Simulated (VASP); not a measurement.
# What PBEsol and HSE06 cost for Zn6Ga2N2O6

The system is an interface cell of composition Zn6Ga2N2O6. A run at the HSE06 level (16 atoms, 3×4×1 k mesh) finished in 25 min in VASP, on one NVIDIA H100 GPU and 4 MPI ranks on an AMD EPYC 7R13 (Zen 3).

Cell: 16 atoms, edges of 5.262, 3.230 and 11.081 Å, angles of 90°. Single points with forces and stress, computed with VASP 6.6.1. Settings: plane waves to 520 eV with PAW (Ga_d, N, O, Zn); no spin polarisation.

| Method | k mesh | Gap (eV) | Largest force (eV/Å) | Wall time | Hardware | Notes |
| --- | --- | --- | --- | --- | --- | --- |
| PBEsol | 4×6×2 | 0.85 | 0.053 | 6.0 min | 1 MPI rank, AMD EPYC (Zen 5) |  |
| HSE06 | 3×4×1 | 2.30 | 0.225 | 25 min | 1 × NVIDIA H100 + 4 MPI ranks, AMD EPYC 7R13 (Zen 3) | PRECFOCK = Fast |

No ratio is drawn from the two times, since the runs differ in hardware and settings. The time of HSE06 includes a first step with PBE, which took 48 s.

Each step of the HSE06 run was launched with `mpirun -np 4 vasp_std > vasp.out`.

Times are wall-clock times, each measured once on a host shared with other jobs, which makes it rough. Other jobs may have used the GPU too. Gaps lie between the cell's highest filled and lowest empty level on the k mesh. The results hold for the settings shown, and need not be converged.
